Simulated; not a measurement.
# How long does HSE06 take for Ga63O96?

The system is a supercell of composition Ga63O96 with a charge of −3 per cell. A run at the HSE06 level (159 atoms, 1×1×1 k mesh) took 32 s, on one NVIDIA H100 GPU and 4 threads of an AMD EPYC 7R13 (Zen 3). Every run below took under a minute.

Cell: 159 atoms, edges of 12.456, 12.333 and 11.754 Å, angles of 90°, 103.7° and 90°, 11.03 Å³ per atom. Single points with forces, computed with an electronic-structure code. Settings: no spin polarisation. Each run used one NVIDIA H100 GPU and 4 threads of an AMD EPYC 7R13 (Zen 3).
- PBE (plane waves to 420 eV with PAW (an earlier set); 1×1×1 shifted mesh): 3.1 s; gap 2.16 eV, largest force 0.027 eV/Å
- r²SCAN (plane waves to 500 eV with PAW (an earlier set); 1×1×1 mesh): 4.2 s; gap 1.92 eV, largest force 0.504 eV/Å
- HSE06 (plane waves to 420 eV with PAW (an earlier set); 1×1×1 mesh): 32 s; gap 3.04 eV, largest force 0.663 eV/Å

No ratio to PBE is drawn for r²SCAN or HSE06, since the runs differ in settings.

Each time is the wall time of a single run on a host shared with other jobs, which makes it rough. Other jobs may have used the GPU too. The program was a development build of December 2026, and later builds may differ in speed. Gaps lie between the cell's highest filled and lowest empty level on the k mesh. The results hold for the settings shown, and need not be converged.
